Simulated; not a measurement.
# What LDA and CCSD(T) cost for B2GeH6Se

B2GeH6Se has 10 atoms, and is taken here as neutral and with spin multiplicity 1. A run at the CCSD(T)/def2-TZVPP level (242 basis functions) needed 1.9 min, on 4 threads of an Intel Xeon at 2.6 GHz. Every run below took under five minutes.

Neighbour distances include: Ge–Se 2.53 Å, B–Se 2.07 Å, B–Ge 2.22 Å, B–B 1.62 Å. Single points, run with an electronic-structure code. Each run used 4 threads of an Intel Xeon at 2.6 GHz.

| Method | Basis | Energy (hartree) | Correlation energy (hartree) | HOMO–LUMO gap (eV) | Dipole (D) | Wall time | Notes |
| --- | --- | --- | --- | --- | --- | --- | --- |
| LDA | def2-TZVPP (242 functions) | −4524.66577 | – | 3.38 | – | 1.3 s |  |
| revPBE-D4 | def2-TZVPP (242 functions) | −4531.50922 | – | 3.49 | – | 1.9 s |  |
| B97M-V | def2-TZVPP (242 functions) | −4531.05545 | – | 3.85 | – | 7.5 s |  |
| r²SCAN-D4 | def2-TZVPP (242 functions) | −4531.80146 | – | 3.81 | 2.78 | 3.7 s | also forces |
| CAM-B3LYP-D4 | def2-TZVPP (242 functions) | −4532.05597 | – | 7.44 | – | 3.8 s |  |
| HSE06-D4 | def2-TZVPP (242 functions) | −4531.24074 | – | 4.48 | – | 3.4 s |  |
| PBE0-D4 | def2-TZVPP (242 functions) | −4531.24194 | – | 5.24 | – | 2.9 s |  |
| PBE-QIDH | def2-TZVPP (242 functions) | −4530.57938 | – | – | – | 5.5 s | 20 frozen orbitals |
| MP2 | def2-QZVPP (472 functions) | −4529.48252 | −1.35375 | – | – | 23 s | 20 frozen orbitals |
| RPA@PBE | def2-TZVPP (242 functions) | −4529.23668 | −1.26562 | – | – | 4.3 s | 20 frozen orbitals |
| CCSD(T) | def2-TZVPP (242 functions) | −4528.87799 | −0.84047 | – | – | 1.9 min | 20 frozen orbitals |

At the same numerical settings on the same kind of machine, PBE-QIDH/def2-TZVPP took about 4.2 times as long as LDA/def2-TZVPP, RPA@PBE/def2-TZVPP about 3.3 times and CCSD(T)/def2-TZVPP about 90 times. No ratio to LDA/def2-TZVPP is drawn for r²SCAN-D4/def2-TZVPP or MP2/def2-QZVPP, since the runs differ in settings.

The CCSD(T)/def2-TZVPP run was launched with `dft run in.yaml --threads 4 --pin off --events-out ev --progress --plain --max-ram 10444MiB`.

Times are wall-clock times, each measured once on a host shared with other jobs, which makes it rough. The program was a development build of December 2026, and later builds may differ in speed. Unless noted, its times include a search for a lower state from other starts. The results hold for the settings shown, and need not be converged.
